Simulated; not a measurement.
# CH3AlSi2 at 6 levels of theory: results, times and hardware

CH3AlSi2 has 7 atoms, and is taken here as neutral and with spin multiplicity 1. A run at the CCSD(T)/def2-TZVPP level (199 basis functions) finished in 38 s, on 2 threads of an Arm Neoverse V1.

Neighbour distances: Si–C 1.68 to 1.83 Å, Al–C 2.01 Å, Si–H 1.49 to 1.51 Å. Single points, computed with an electronic-structure code. Settings: def2-TZVPP (199 functions). Each run used 2 threads of an Arm Neoverse V1.

| Method | Energy (hartree) | Correlation energy (hartree) | HOMO–LUMO gap (eV) | Wall time | Notes |
| --- | --- | --- | --- | --- | --- |
| PBE-D4 | −860.81264 | – | – | 2.5 s |  |
| r²SCAN-D4 | −861.18087 | – | – | 5.5 s |  |
| B3LYP-D4 | −861.37088 | – | – | 3.2 s |  |
| PBE0-D4 | −860.88739 | – | 3.80 | 3.8 s |  |
| ωB97M-V | −861.22283 | – | – | 12 s |  |
| CCSD(T) | −859.87287 | −0.50804 | – | 38 s | 16 frozen orbitals |

With matching settings and hardware, r²SCAN-D4 took about 2.2 times as long as PBE-D4, ωB97M-V about 4.6 times and CCSD(T) about 15 times.

The CCSD(T) run was launched with `dft run in.yaml --threads 2 --pin off --events-out ev --progress --plain --max-ram 4352MiB`.

Each time is the wall time of a single run on a host shared with other jobs, which makes it rough. The times of the program are those of a development build of December 2026. Unless noted, its times include a search for a lower state from other starts. The results hold for the settings shown, and need not be converged.
